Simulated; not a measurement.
# Timings for AlGeN: PBE, CCSDT(Q) and more

AlGeN has 3 atoms, and is taken here as neutral and with spin multiplicity 5, which need not be its ground state. A run at the CCSDT(Q)/cc-pVDZ level (59 basis functions) needed 2.2 min, on 1 thread of an Arm Neoverse N1. Every run below took under five minutes.

Neighbour distances: Al–Ge 2.64 Å, Ge–N 1.79 Å. Single points, run with an electronic-structure code. Settings: unrestricted. Each one ran with 1 thread of an Arm Neoverse N1.

| Method | Basis | Energy (hartree) | Correlation energy (hartree) | Dipole (D) | Wall time | Notes |
| --- | --- | --- | --- | --- | --- | --- |
| LDA | cc-pVDZ (59 functions) | −2369.28022 | – | – | 17 s |  |
| PBE | cc-pVDZ (59 functions) | −2373.43646 | – | – | 32 s |  |
| r²SCAN | cc-pVDZ (59 functions) | −2373.87862 | – | 2.18 | 1.7 min | also forces |
| HF | cc-pVDZ (59 functions) | −2371.57351 | – | – | 15 s |  |
| B3LYP | cc-pVDZ (59 functions) | −2374.00884 | – | – | 21 s |  |
| r²SCANh | cc-pVDZ (59 functions) | −2373.86652 | – | – | 69 s |  |
| ωB97M-V | cc-pVDZ (59 functions) | −2373.79757 | – | 1.86 | 85 s | also forces |
| B2PLYP | cc-pVDZ (59 functions) | −2373.35551 | – | – | 32 s | 20 frozen orbitals |
| RPA@PBE | cc-pVDZ (59 functions) | −2371.92787 | −0.42376 | – | 50 s | 20 frozen orbitals |
| CCSD(T) | def2-SVP (64 functions) | −2371.44198 | −0.23525 | – | 44 s | 20 frozen orbitals |
| CCSDT(Q) | cc-pVDZ (59 functions) | −2371.81619 | −0.24267 | – | 2.2 min | 20 frozen orbitals |

No ratio to PBE/cc-pVDZ is drawn for the higher levels, because of different settings or searches for a lower state. ⟨S²⟩ of the unrestricted determinant reaches 6.24, against 6.00 for a pure spin state. The T1 diagnostic reaches 0.087, so coupled cluster is less dependable here than usual.

The CCSDT(Q)/cc-pVDZ run was launched with `dft run in.yaml --threads 1 --pin off --events-out ev --progress --plain --max-ram 2393MiB`.

Times are wall-clock times, each measured once on a shared host, where other jobs can slow it. The program was a development build of December 2026, and later builds may differ in speed. Unless noted, its times include a search for a lower state from other starts. The results hold for the settings shown, and need not be converged.
